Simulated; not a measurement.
# What HF and r²SCAN cost for CH4AlClGa

CH4AlClGa (SMILES [Cl][AlH][CH2][GaH]) has 8 atoms, and is taken here as neutral and with spin multiplicity 2. A run at the r²SCAN-D4/def2-SVP level (102 basis functions) took 1.1 s, on 2 threads of an AMD EPYC 9R45 (Zen 5).

Neighbour distances include: Ga–C 2.23 Å, Al–Cl 2.02 Å, Al–C 1.97 Å, Ga–H 1.91 Å. Single points, computed with an electronic-structure code. Settings: unrestricted. Each one ran with 2 threads of an AMD EPYC 9R45 (Zen 5).

| Method | Basis | Energy (hartree) | Wall time | Notes |
| --- | --- | --- | --- | --- |
| r²SCAN-D4 | def2-SVP (102 functions) | −2667.41138 | 1.1 s | no search from other starts |
| HF | STO-3G (45 functions) | −2634.33720 | 2.0 s |  |

No ratio is drawn from the two times, since the runs differ in settings. ⟨S²⟩ of the unrestricted determinant reaches 1.75, against 0.75 for a pure spin state.

The r²SCAN-D4/def2-SVP run was launched with `dft run input.yaml --threads 2 --pin off --max-ram 4350MiB --events-out events.jsonl --progress --plain --runs-dir runs`.

Each time is the wall time of a single run on a host shared with other jobs, which makes it rough. The times of the program are those of a development build of December 2026. Unless noted, its times include a search for a lower state from other starts. Results belong to these settings; their convergence is not shown here.
